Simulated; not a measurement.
# Timings for C2H3BO2: PBE-QIDH and CAM-B3LYP

C2H3BO2 has 8 atoms, and is taken here with a charge of +1 and with spin multiplicity 2. A run at the CAM-B3LYP-D4/x2c-TZVPPall level (197 basis functions) took 26 s, on 2 threads of an Arm Neoverse V2. Every run below took under a minute.

Neighbour distances include: C–O 1.18 to 1.41 Å, B–O 1.39 Å, C–C 1.52 Å, B–C 1.58 to 1.99 Å. Single point, run with an electronic-structure code. Settings: 6-31G* (76 functions); unrestricted. PBE-QIDH (5 frozen orbitals) took 9.5 s on 2 threads of an Arm Neoverse V2. Result: energy −252.53652 hartree.

Another geometry was used too. Neighbour distances include: C–O 1.16 to 1.38 Å, B–O 1.39 Å, C–C 1.56 Å, B–C 1.56 Å. The geometry need not be a minimum. Single point, computed with an electronic-structure code. Settings: x2c-TZVPPall (197 functions); restricted open-shell. CAM-B3LYP-D4 took 26 s on 2 threads of an Arm Neoverse V2. Result: energy −253.06940 hartree.

The CAM-B3LYP-D4/x2c-TZVPPall run was launched with `dft run in.yaml --threads 2 --pin off --events-out ev --progress --plain --max-ram 4352MiB`.

Each time is the wall time of a single run on a host shared with other jobs, which makes it rough. The times of the program are those of a development build of December 2026. Unless noted, its times include a search for a lower state from other starts. Results belong to these settings; their convergence is not shown here.
